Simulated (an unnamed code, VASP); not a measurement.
# HfRu3: results and run times by method

The system is a crystal of composition HfRu3. A run at the r²SCAN level (8 atoms, 6×6×8 k mesh) needed 70 s in the unnamed code, on 1 thread of an Arm Neoverse V1.

Starting cell: 8 atoms, space group P6_3/mmc, edges of 5.665, 5.665 and 4.459 Å, angles of 90°, 90° and 120°, 15.49 Å³ per atom. Relaxation of cell and atoms, run with VASP 6.6.1. Settings: plane waves to 500 eV with PAW (Hf_pv, Ru_pv); a 12×12×8 k mesh; no spin polarisation; PBE. Result: relaxed volume 15.38 Å³/atom, no gap.

Another cell: 8 atoms, space group P6_3/mmc, edges of 5.616, 5.616 and 4.153 Å, angles of 90°, 90° and 120°, 14.18 Å³ per atom. Single point with forces, stress and fields on a grid, computed with the unnamed code. Settings: plane waves to 500 eV with PAW; a 6×6×8 k mesh; no spin polarisation. r²SCAN took 70 s on 1 thread of an Arm Neoverse V1. Result: no gap, pressure 20.6 GPa, largest force 1.483 eV/Å.

The forces show that the atoms are well away from equilibrium.

The r²SCAN run was launched with `dft run input.yaml --threads 1 --pin off --max-ram 2560MiB --backend cpu --events-out ev --progress --plain --runs-dir out`.

Times are wall-clock times, each measured once on a host shared with other jobs, which makes it rough. The times of the unnamed code are those of a development build of December 2026. Results belong to these settings; their convergence is not shown here.
